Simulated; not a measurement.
# How long does CCSD(T) take for CH4CuFNSi?

CH4CuFNSi has 9 atoms, and is taken here with a charge of +1 and with spin multiplicity 1. A run at the CCSD(T)/def2-SVP level (111 basis functions) needed 23 s, on 2 threads of an Arm Neoverse V1. Every run below took under a minute.

Neighbour distances include: Cu–Si 3.01 Å, Cu–N 1.77 Å, Si–F 1.59 Å, Si–N 1.63 Å. Single points, run with an electronic-structure code. Each run used 2 threads of an Arm Neoverse V1.
- PBE0 (def2-TZVPD, 241 functions; also forces): 13 s; energy −2124.49010 hartree, HOMO–LUMO gap 5.55 eV
- MP2 (def2-TZVPP, 255 functions; 13 frozen orbitals): 8.4 s; energy −2123.50942 hartree, correlation energy −1.58406 hartree
- CCSD(T) (def2-SVP, 111 functions; 13 frozen orbitals): 23 s; energy −2122.31631 hartree, correlation energy −0.97241 hartree

No ratio to PBE0/def2-TZVPD is drawn for MP2/def2-TZVPP or CCSD(T)/def2-SVP, since the runs differ in settings.

The CCSD(T)/def2-SVP run was launched with `dft run input.yaml --threads 2 --pin off --max-ram 4350MiB --events-out events.jsonl --progress --plain --runs-dir runs`.

Each time is the wall time of a single run on a shared host, where other jobs can slow it. The program was a development build of December 2026, and later builds may differ in speed. Unless noted, its times include a search for a lower state from other starts. The results hold for the settings shown, and need not be converged.
